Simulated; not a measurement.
# The cost of calculations on As7P

As7P has 8 atoms, and is taken here as neutral and with spin multiplicity 1. A run at the PBE0-D4/def2-TZVP level (373 basis functions) needed 30 s, on 4 threads of an Intel Xeon Platinum 8581C (Emerald Rapids), building on an earlier run. Every run below took under a minute.

Neighbour distances: As–As 2.28 to 2.54 Å, As–P 2.38 to 2.43 Å. Single points, computed with an electronic-structure code. Settings: def2-TZVP (373 functions); no search from other starts; started from an earlier run. Hardware for each run: 4 threads of an Intel Xeon Platinum 8581C (Emerald Rapids).
- PBE-D4 (also forces): 9.5 s; energy −15990.24029 hartree, HOMO–LUMO gap 1.32 eV, dipole 0.86 D
- r²SCAN-D4: 16 s; energy −15992.60241 hartree, HOMO–LUMO gap 1.47 eV
- PBE0-D4: 30 s; energy −15990.68142 hartree, HOMO–LUMO gap 2.67 eV

No ratio to PBE-D4 is drawn for r²SCAN-D4 or PBE0-D4, since the runs differ in settings.

The PBE0-D4 run was launched with `dft run in.yaml --threads 4 --pin off --events-out ev --progress --plain --max-ram 6963MiB`.

Times are wall-clock times, each measured once on a host shared with other jobs, which makes it rough. The program was a development build of December 2026, and later builds may differ in speed. Results belong to these settings; their convergence is not shown here.
